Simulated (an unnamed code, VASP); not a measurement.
# GeSi15 at 2 levels of theory: results, times and hardware

The system is a periodic cell of composition GeSi15. A run at the HSE06 level (64 atoms, 1×1×1 k mesh) needed 5.1 min in VASP, on one NVIDIA H100 GPU and 4 MPI ranks on an AMD EPYC 7R13 (Zen 3).

Cell: 64 atoms, space group P1, edges of 10.894 Å, angles of 90°, 20.20 Å³ per atom. Single point with forces and stress, run with VASP 6.6.1. Settings: plane waves to 410 eV with PAW (Ge_d, Si); a 1×1×1 k mesh; no spin polarisation. HSE06 (PRECFOCK = Fast) took 5.1 min on one NVIDIA H100 GPU and 4 MPI ranks on an AMD EPYC 7R13 (Zen 3). Result: gap 1.24 eV, pressure 0.7 GPa, largest force 0.082 eV/Å.

The time of HSE06 includes a first step with PBE, which took 80 s. A busy host probably lengthened the run of HSE06.

Starting cell: 64 atoms, space group P1, edges of 10.895 Å, angles of 90°, 20.21 Å³ per atom. Relaxation of the atoms and part of the cell, run with the unnamed code. Further output: populations. Settings: plane waves to 420 eV with PAW; a 1×1×1 shifted k mesh; no spin polarisation; symmetry off; PBEsol. Result: relaxed volume 20.20 Å³/atom, gap 1.02 eV.

Each step of the HSE06 run was launched with `mpirun -np 4 vasp_gam > vasp.out`.

Each time is the wall time of a single run on a shared host, where other jobs can slow it. Other jobs may have used the GPU too. Gaps are read on the k mesh, which can miss the band edges. Results belong to these settings; their convergence is not shown here.
